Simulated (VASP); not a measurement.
# How long does r²SCAN take for ZrGa4Bi2Cl?

The system is a crystal of composition ZrGa4Bi2Cl. A run at the r²SCAN level (8 atoms, 5×5×2 k mesh) needed 20 min in VASP, with 1 MPI rank on an Intel Xeon (Emerald Rapids).

Cell: 8 atoms, space group P4/mmm, edges of 4.075, 4.075 and 9.417 Å, angles of 90°, 19.54 Å³ per atom. Single points with forces, stress and populations, computed with VASP 6.6.1. Settings: a 5×5×2 k mesh.

| Method | Basis | Gap (eV) | Pressure (GPa) | Largest force (eV/Å) | Net moment (μB) | Wall time | Hardware | Notes |
| --- | --- | --- | --- | --- | --- | --- | --- | --- |
| RPBE+SOC | PAW (Bi_d, Cl, Ga_d, Zr_sv), 500 eV | – | 49.8 | 10.100 | – | 7.0 min | 1 MPI rank, AMD EPYC (Zen 5) | noncollinear spin |
| r²SCAN | PAW (Bi_d, Cl, Ga_d, Zr_sv), 550 eV | none | 45.6 | 9.858 | 0.69 | 20 min | 1 MPI rank, Intel Xeon (Emerald Rapids) | spin-polarised |

No ratio is drawn from the two times, since the runs differ in hardware and settings. The forces show that the atoms are well away from equilibrium. The time of r²SCAN includes a first step with PBE, which took 6.3 min.

Each step of the r²SCAN run was launched with `mpirun -np 1 vasp_std > vasp.out`.

Each time is the wall time of a single run on a host shared with other jobs, which makes it rough. Results belong to these settings; their convergence is not shown here.
